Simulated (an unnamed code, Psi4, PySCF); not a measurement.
# What PBE and CCSD(T) cost for InNH4

InNH4 has 6 atoms, and is taken here with a charge of +1 and with spin multiplicity 2. A run at the CCSD(T)/def2-TZVPP level (137 basis functions) needed 30 s in the unnamed code, on 4 threads of an Arm Neoverse V1, building on an earlier run.

Neighbour distances: In–N 2.02 Å, In–H 1.72 Å, N–H 1.01 Å. Single points, computed with the unnamed code. Settings: unrestricted; core potential. Each run used 4 threads of an Arm Neoverse V1.

| Method | Basis | Energy (hartree) | Correlation energy (hartree) | Wall time | Notes |
| --- | --- | --- | --- | --- | --- |
| PBE-D4 | def2-TZVP (105 functions) | −246.88879 | – | 1.2 s | no search from other starts; started from an earlier run |
| r²SCAN-D4 | def2-TZVP (105 functions) | −247.00299 | – | 2.1 s | no search from other starts; started from an earlier run |
| PBE0-D4 | def2-TZVP (105 functions) | −246.89776 | – | 1.5 s |  |
| CCSD(T) | def2-TZVPP (137 functions) | −246.20957 | −0.49168 | 30 s | 5 frozen orbitals; no search from other starts; started from an earlier run |

No ratio to PBE-D4/def2-TZVP is drawn for r²SCAN-D4/def2-TZVP, PBE0-D4/def2-TZVP or CCSD(T)/def2-TZVPP, because of different settings or a start from an earlier run.

Another geometry was used too. Neighbour distances: In–N 2.02 Å, In–H 1.71 Å, N–H 1.01 Å. Single points, run with Psi4 1.11. Settings: def2-SVP (60 functions); unrestricted; core potential. Hardware for each run: 1 thread of an Intel Xeon Platinum 8488C (Sapphire Rapids).

| Method | Energy (hartree) | Notes |
| --- | --- | --- |
| ωB97M-V | −246.73915 |  |
| B2PLYP | −246.49625 | 5 frozen orbitals |

Another geometry was used too. Neighbour distances: In–N 2.01 Å, In–H 1.71 Å, N–H 1.01 Å. Single points, run with PySCF 2.14.0. Settings: def2-TZVPP (137 functions); unrestricted; core potential. Each run used 1 thread of an Arm Neoverse V2.

| Method | Energy (hartree) | Correlation energy (hartree) | Notes |
| --- | --- | --- | --- |
| PBE0-D4 | −246.89746 | – |  |
| MP2 | −246.17196 | −0.45642 | 5 frozen orbitals |

The CCSD(T)/def2-TZVPP run was launched with `dft run in.yaml --threads 4 --pin off --events-out ev --progress --plain --max-ram 3916MiB`.

Each time is the wall time of a single run on a shared host, where other jobs can slow it. The unnamed code was a development build of December 2026, and later builds may differ in speed. Unless noted, its times include a search for a lower state from other starts. The results hold for the settings shown, and need not be converged.
